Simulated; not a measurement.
# Timings for Si2H4O6: PBE, PBE0 and more

Si2H4O6 has 12 atoms, and is taken here with a charge of −1 and with spin multiplicity 2. A run at the PBE0-D4/def2-TZVPD level (362 basis functions) took 40 s, on 4 threads of an Arm Neoverse V2. Every run below took under a minute.

Neighbour distances: Si–Si 2.40 Å, Si–O 1.63 to 1.69 Å, O–H 0.96 Å. Single points, run with an electronic-structure code. Settings: def2-TZVPD (362 functions); unrestricted; no search from other starts. Each run used 4 threads of an Arm Neoverse V2.
- PBE-D4 (started from an earlier run): 14 s; energy −1032.61286 hartree
- PBE0-D4: 40 s; energy −1032.65230 hartree
- r²SCANh-D4 (started from an earlier run): 49 s; energy −1033.07514 hartree

No ratio to PBE-D4 is drawn for PBE0-D4 or r²SCANh-D4, because of different settings or a start from an earlier run. The highest filled level lies above zero in at least one run, where the extra charge is then held only by the finite basis.

The PBE0-D4 run was launched with `dft run in.yaml --threads 4 --pin off --events-out ev --progress --plain --max-ram 4787MiB`.

Each time is the wall time of a single run on a shared host, where other jobs can slow it. The times of the program are those of a development build of December 2026. Results belong to these settings; their convergence is not shown here.
